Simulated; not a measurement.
# C3H5NO2: results and run times by method

C3H5NO2 (SMILES CC=NC(=O)O) has 11 atoms, and is taken here as neutral and with spin multiplicity 1. A run at the CCSD(T)/def2-TZVPP level (256 basis functions) took 3.5 min, on 4 threads of an Arm Neoverse V2.

Neighbour distances include: C–O 1.20 to 1.34 Å, C–N 1.27 to 1.40 Å, C–C 1.48 Å, O–H 0.97 Å. Single points, run with an electronic-structure code. Each run used 4 threads of an Arm Neoverse V2.

| Method | Basis | Energy (hartree) | Correlation energy (hartree) | HOMO–LUMO gap (eV) | Dipole (D) | Wall time | Notes |
| --- | --- | --- | --- | --- | --- | --- | --- |
| PBE-D4 | def2-TZVPP (256 functions) | −322.30629 | – | 3.81 | 1.97 | 2.0 s | also forces |
| r²SCAN-D4 | def2-TZVPP (256 functions) | −322.49762 | – | 4.30 | 2.08 | 3.9 s | also forces |
| B3LYP-D4 | def2-TZVPP (256 functions) | −322.68204 | – | 5.97 | 2.09 | 3.5 s | also forces |
| PBE0-D4 | def2-TZVPP (256 functions) | −322.31030 | – | 6.45 | – | 2.2 s |  |
| ωB97X-V | def2-TZVPP (256 functions) | −322.56356 | – | 11.26 | – | 6.0 s |  |
| B2PLYP | def2-TZVPP (256 functions) | −322.42592 | – | – | – | 4.7 s | 6 frozen orbitals |
| MP2 | def2-QZVPP (492 functions) | −322.07303 | −1.22492 | – | – | 21 s | 6 frozen orbitals |
| CCSD(T) | def2-TZVPP (256 functions) | −322.04887 | −1.21515 | – | – | 3.5 min | 6 frozen orbitals |

With matching settings and hardware, r²SCAN-D4/def2-TZVPP took about 2.0 times as long as PBE-D4/def2-TZVPP, and B3LYP-D4/def2-TZVPP about 1.8 times. No ratio to PBE-D4/def2-TZVPP is drawn for the other higher levels, since the runs differ in settings.

The CCSD(T)/def2-TZVPP run was launched with `dft run in.yaml --threads 4 --pin off --events-out ev --progress --plain --max-ram 10444MiB`.

Each time is the wall time of a single run on a host shared with other jobs, which makes it rough. The times of the program are those of a development build of December 2026. Unless noted, its times include a search for a lower state from other starts. The results hold for the settings shown, and need not be converged.
